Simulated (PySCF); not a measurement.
What BLYP and B3LYP cost for C3H3Ag

C3H3Ag has 7 atoms, and is taken here as neutral and with spin multiplicity 1. A run at the B3LYP-D3(BJ)/ma-def2-TZVP level (167 basis functions) took 8.6 s in PySCF, on 1 thread of an Arm Neoverse N1. Every run below took under a minute.

Neighbour distances: Ag–C 2.07 Å, C–C 1.30 to 1.32 Å, C–H 1.09 to 1.10 Å. Single points, computed with PySCF 2.14.0 (with in-house routines). Settings: ma-def2-TZVP (167 functions); density fitting; core potential. Each one ran with 1 thread of an Arm Neoverse N1.

Method        Energy (hartree)  HOMO–LUMO gap (eV)  Dipole (D)  Wall time
BLYP-D3(BJ)   −263.01505        2.08                1.82        23 s
BP86-D3(BJ)   −263.19922        2.20                1.98        22 s
M06-L         −263.16192        2.55                2.76        31 s
HF            −261.41344        7.54                5.17        3.1 s
B3LYP-D3(BJ)  −263.14320        3.28                2.62        8.6 s
BHandHLYP     −262.89433        5.02                3.69        8.2 s
PBE0-D3(BJ)   −262.92422        3.68                3.06        8.6 s

With matching settings and hardware, PBE0-D3(BJ) took about 0.38 times as long as BLYP-D3(BJ). A ratio under one can come from fewer iterations or a quieter host. No ratio to BLYP-D3(BJ) is drawn for M06-L, since the runs differ in settings.

Each time is the wall time of a single run on a host shared with other jobs, which makes it rough. The results hold for the settings shown, and need not be converged.
